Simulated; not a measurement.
# AlH3 at 2 levels of theory: results, times and hardware

The system is a crystal of composition AlH3. A run at the r²SCAN level (16 atoms, 4×4×4 k mesh) finished in 1.7 min, on 1 thread of an Arm Neoverse V1. Every run below took under five minutes.

Cell: 16 atoms, space group P2_13, edges of 5.273 Å, angles of 90°, 9.16 Å³ per atom. Single points with forces, stress, bands on a path, DOS, populations and fields on a grid, computed with an electronic-structure code. Settings: a 4×4×4 k mesh; no spin polarisation. Hardware for each run: 1 thread of an Arm Neoverse V1.

| Method | Basis | Gap (eV) | Pressure (GPa) | Largest force (eV/Å) | Wall time |
| --- | --- | --- | --- | --- | --- |
| PBE | PAW, 420 eV | 3.43 | 0.0 | 0.004 | 58 s |
| r²SCAN | PAW, 500 eV | 3.98 | −2.1 | 0.053 | 1.7 min |

No cost ratio is given, since the runs differ in settings.

The r²SCAN run was launched with `dft run input.yaml --threads 1 --pin off --max-ram 2560MiB --backend cpu --events-out ev --progress --plain --runs-dir out`.

Each time is the wall time of a single run on a host shared with other jobs, which makes it rough. The times of the program are those of a development build of December 2026. Gaps are read on the k mesh, which can miss the band edges. The results hold for the settings shown, and need not be converged.
